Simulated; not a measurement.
The cost of calculations on Si2NHOF2

Si2NHOF2 has 7 atoms, and is taken here with a charge of +1 and with spin multiplicity 2. A run at the MP2/def2-TZVPP level (222 basis functions) finished in 8.1 s, on 2 threads of an Intel Xeon Platinum 8259CL (Cascade Lake). Every run below took under a minute.

Neighbour distances include: Si–Si 2.46 Å, Si–F 1.58 to 1.61 Å, Si–O 1.64 to 1.78 Å, Si–N 1.68 to 1.83 Å. Single points, run with an electronic-structure code. Settings: unrestricted. Each run used 2 threads of an Intel Xeon Platinum 8259CL (Cascade Lake).

Method   Basis                       Energy (hartree)  Correlation energy (hartree)  Wall time  Notes
PBE0     def2-TZVPD (252 functions)  −908.72749        –                             17 s       also forces
MP2      def2-TZVPP (222 functions)  −907.84032        −1.11431                      8.1 s      14 frozen orbitals
CCSD(T)  def2-SVP (97 functions)     −906.97204        −0.90157                      23 s       14 frozen orbitals

No ratio to PBE0/def2-TZVPD is drawn for MP2/def2-TZVPP or CCSD(T)/def2-SVP, since the runs differ in settings.

Another geometry was used too. Neighbour distances include: Si–Si 2.47 Å, Si–F 1.55 to 1.58 Å, Si–O 1.59 to 1.73 Å, Si–N 1.68 to 1.86 Å. Single point, run with an electronic-structure code. Settings: def2-SVP (97 functions); unrestricted; no search from other starts. r²SCAN-D4 took 2.9 s on 2 threads of an Intel Xeon Platinum 8259CL (Cascade Lake). Result: energy −908.46896 hartree.

The MP2/def2-TZVPP run was launched with:
    dft run input.yaml --threads 2 --pin off --max-ram 4350MiB --events-out events.jsonl --progress --plain --runs-dir runs

Times are wall-clock times, each measured once on a host shared with other jobs, which makes it rough. The times of the program are those of a development build of December 2026. Unless noted, its times include a search for a lower state from other starts. The results hold for the settings shown, and need not be converged.
